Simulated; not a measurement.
# How long does CCSD(T) take for Si3S4?

Si3S4 has 7 atoms, and is taken here as neutral and with spin multiplicity 1. A run at the CCSD(T)/def2-SVP level (126 basis functions) took 7.5 s, on 4 threads of an Arm Neoverse V2, building on an earlier run.

Neighbour distances: Si–S 1.96 to 2.20 Å, Si–Si 2.33 Å. Single points, run with an electronic-structure code. Settings: no search from other starts. Each run used 4 threads of an Arm Neoverse V2.

| Method | Basis | Energy (hartree) | Correlation energy (hartree) | HOMO–LUMO gap (eV) | Wall time | Notes |
| --- | --- | --- | --- | --- | --- | --- |
| LDA | def2-TZVP (259 functions) | −2452.61528 | – | 1.66 | 1.9 s | started from an earlier run |
| BLYP-D4 | def2-TZVP (259 functions) | −2461.53437 | – | 1.71 | 3.3 s | started from an earlier run |
| B97M-V | def2-TZVP (259 functions) | −2460.88116 | – | 2.07 | 15 s | started from an earlier run |
| r²SCAN-D4 | def2-TZVP (259 functions) | −2461.32533 | – | 1.93 | 8.5 s | started from an earlier run |
| HF | STO-3G (63 functions) | −2429.57702 | – | 9.58 | 0.30 s |  |
| PBE0-D4 | def2-TZVP (259 functions) | −2460.60489 | – | 3.40 | 7.0 s | started from an earlier run |
| MP2 | def2-TZVP (259 functions) | −2458.12409 | −0.97456 | – | 6.5 s | 35 frozen orbitals; started from an earlier run |
| CCSD(T) | def2-SVP (126 functions) | −2457.12691 | −0.84584 | – | 7.5 s | 35 frozen orbitals; started from an earlier run |

No ratio to LDA/def2-TZVP is drawn for the higher levels, because of different settings or a start from an earlier run.

The CCSD(T)/def2-SVP run was launched with `dft run in.yaml --threads 4 --pin off --events-out ev --progress --plain --max-ram 4787MiB`.

Times are wall-clock times, each measured once on a shared host, where other jobs can slow it. The times of the program are those of a development build of December 2026. Results belong to these settings; their convergence is not shown here.
